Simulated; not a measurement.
# K8Ta8SiO24 at 2 levels of theory: results, times and hardware

The system is a supercell of composition K8Ta8SiO24. A run at the HSE06 level (41 atoms, 1×1×1 shifted k mesh) took 11 s, on one NVIDIA GB300 GPU and 8 threads of an Arm Neoverse V2. Every run below took under five minutes.

Cell: 41 atoms, edges of 7.971 Å, angles of 90°, 12.35 Å³ per atom. Single point with forces, populations and analysis of states, run with an electronic-structure code. Settings: plane waves to 420 eV with PAW; a 1×1×1 shifted k mesh; no spin polarisation; symmetry off. HSE06 took 11 s on one NVIDIA GB300 GPU and 8 threads of an Arm Neoverse V2. Result: gap 2.12 eV, largest force 0.503 eV/Å.

The forces show that the atoms are well away from equilibrium.

Starting cell: 41 atoms, edges of 7.971 Å, angles of 90°, 12.35 Å³ per atom. Its atoms' positions may differ from those above. Relaxation of the atoms, run with an electronic-structure code. Further output: populations. Settings: plane waves to 420 eV with PAW; a 1×1×1 shifted k mesh; no spin polarisation; symmetry off. PBEsol took 70 s on 7 threads of an Arm Neoverse V2. Result: gap 0.05 eV.

The HSE06 run was launched with `dft run in.yaml --threads 8 --pin off --max-ram 118750MiB --runs-dir r --events-out ev --progress --plain --backend cuda --devices 0,`.

Times are wall-clock times, each measured once on a shared host, where other jobs can slow it. Other jobs may have used the GPU too. The program was a development build of December 2026, and later builds may differ in speed. Gaps lie between the cell's highest filled and lowest empty level on the k mesh. The 1×1×1 mesh is coarse, and a denser one would cost more. The results hold for the settings shown, and need not be converged.
